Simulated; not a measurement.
# BSiSbNH8: results and run times by method

BSiSbNH8 (SMILES B[NH2+][SbH][SiH3]) has 12 atoms, and is taken here with a charge of +1 and with spin multiplicity 1. A run at the r²SCAN-D4/def2-SVP level (112 basis functions) finished in 1.9 s, on 2 threads of an Intel Xeon Platinum 8375C (Ice Lake).

Neighbour distances include: Si–Sb 2.66 Å, Sb–N 2.41 Å, B–N 1.44 Å, Sb–H 1.72 Å. Single points, run with an electronic-structure code. Hardware for each run: 2 threads of an Intel Xeon Platinum 8375C (Ice Lake).

| Method | Basis | Energy (hartree) | HOMO–LUMO gap (eV) | Wall time | Notes |
| --- | --- | --- | --- | --- | --- |
| r²SCAN-D4 | def2-SVP (112 functions) | −613.76062 | 3.52 | 1.9 s | no search from other starts; core potential |
| HF | STO-3G (54 functions) | −6619.61921 | – | 0.58 s |  |

No ratio is drawn from the two times, since the runs differ in settings.

The r²SCAN-D4/def2-SVP run was launched with `dft run input.yaml --threads 2 --pin off --max-ram 4350MiB --events-out events.jsonl --progress --plain --runs-dir runs`.

Each time is the wall time of a single run on a shared host, where other jobs can slow it. The program was a development build of December 2026, and later builds may differ in speed. Unless noted, its times include a search for a lower state from other starts. The results hold for the settings shown, and need not be converged.
